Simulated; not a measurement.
# The cost of calculations on C3CrO3

C3CrO3 has 7 atoms, and is taken here with a charge of +1 and with spin multiplicity 4, which need not be its ground state. A geometry optimisation at the PBE0/def2-TZVP level (231 basis functions) needed 38 s, on 16 threads of an AMD EPYC 7R43 (Zen 3).

Neighbour distances at the start: Cr–C 2.06 to 2.08 Å, C–O 1.14 to 1.20 Å. Geometry optimisations, run with an electronic-structure code. Settings: unrestricted.

| Method | Basis | Energy (hartree) | Wall time | Hardware |
| --- | --- | --- | --- | --- |
| PBE | def2-SVP (115 functions) | −1383.22535 | 19 s | 16 threads, Intel Xeon at 2.5 GHz (Skylake/Cascade Lake) |
| PBE0 | def2-TZVP (231 functions) | −1383.75072 | 38 s | 16 threads, AMD EPYC 7R43 (Zen 3) |

No ratio is drawn from the two times, since the runs differ in hardware and settings.

The PBE0/def2-TZVP run was launched with `dft run input.yaml --threads 16 --pin off --max-ram 49152MiB --backend cpu --events-out ev --progress --plain --runs-dir out`.

Times are wall-clock times, each measured once on a shared host, where other jobs can slow it. The program was a development build of December 2026, and later builds may differ in speed. Unless noted, its times include a search for a lower state from other starts. Results belong to these settings; their convergence is not shown here.
